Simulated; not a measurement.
# The cost of calculations on CsICl2

The system is a crystal of composition CsICl2. A run at the G₀W₀@PBE level (4 atoms, 4×4×4 k mesh) needed 3.8 min, on 2 threads of an Intel Xeon 6975P-C (Granite Rapids).

Cell: 4 atoms, space group R-3m, edges of 5.540 Å, angles of 70°, 36.28 Å³ per atom. Single points, run with an electronic-structure code. Settings: no spin polarisation.

| Method | Basis | k mesh | Gap (eV) | Pressure (GPa) | Largest force (eV/Å) | Wall time | Hardware | Notes |
| --- | --- | --- | --- | --- | --- | --- | --- | --- |
| PBE | PAW, 420 eV | 6×6×6 | 2.26 | 0.8 | 0.048 | 4.8 s | 2 threads, Intel Xeon 6975P-C (Granite Rapids) | also forces, stress and bands on a path |
| r²SCAN | PAW, 500 eV | 4×4×4 | 2.56 | 0.0 | 0.000 | 4.6 s | 4 threads, Arm Neoverse N1 | also forces and stress |
| HSE06 | PAW, 420 eV | 4×4×4 | 3.36 | 0.1 | 0.211 | 2.0 min | 2 threads, Intel Xeon 6975P-C (Granite Rapids) | also forces, stress, bands on a path and fields on a grid |
| PBE0 | PAW, 420 eV | 4×4×4 | 4.10 | 0.1 | 0.214 | 1.9 min | 2 threads, Intel Xeon 6975P-C (Granite Rapids) | also forces, stress and bands on a path |
| G₀W₀@PBE | PAW, 420 eV | 4×4×4 | 4.62 | – | – | 3.8 min | 2 threads, Intel Xeon 6975P-C (Granite Rapids) | 433 empty bands; screening to 120 eV; contour deformation |

No ratio to PBE is drawn for the higher levels, since the runs differ in hardware or settings. The 4.62 eV of G₀W₀@PBE is a quasiparticle gap; its starting point has 2.23 eV.

Starting cell: 4 atoms, space group R-3m, edges of 5.670 Å, angles of 70.4°, 39.11 Å³ per atom. Relaxations of cell and atoms, run with an electronic-structure code. Settings: a 4×4×4 k mesh; no spin polarisation. Hardware for each run: 2 threads of an Intel Xeon 6975P-C (Granite Rapids).

| Method | Basis | Relaxed volume (Å³/atom) | Gap (eV) | Wall time | Notes |
| --- | --- | --- | --- | --- | --- |
| PBEsol | PAW, 420 eV | 34.40 | 2.18 | 5.7 s | also fields on a grid |
| r²SCAN | PAW, 500 eV | 36.28 | 2.56 | 16 s |  |

No ratio is drawn from the two times, since the runs differ in settings.

The G₀W₀@PBE run was launched with `dft run input.yaml --threads 2 --pin off --max-ram 2211MiB --backend cpu --events-out ev --progress --plain --runs-dir out`.

Times are wall-clock times, each measured once on a host shared with other jobs, which makes it rough. The times of the program are those of a development build of December 2026. Gaps are read on the k mesh, which can miss the band edges. Results belong to these settings; their convergence is not shown here.
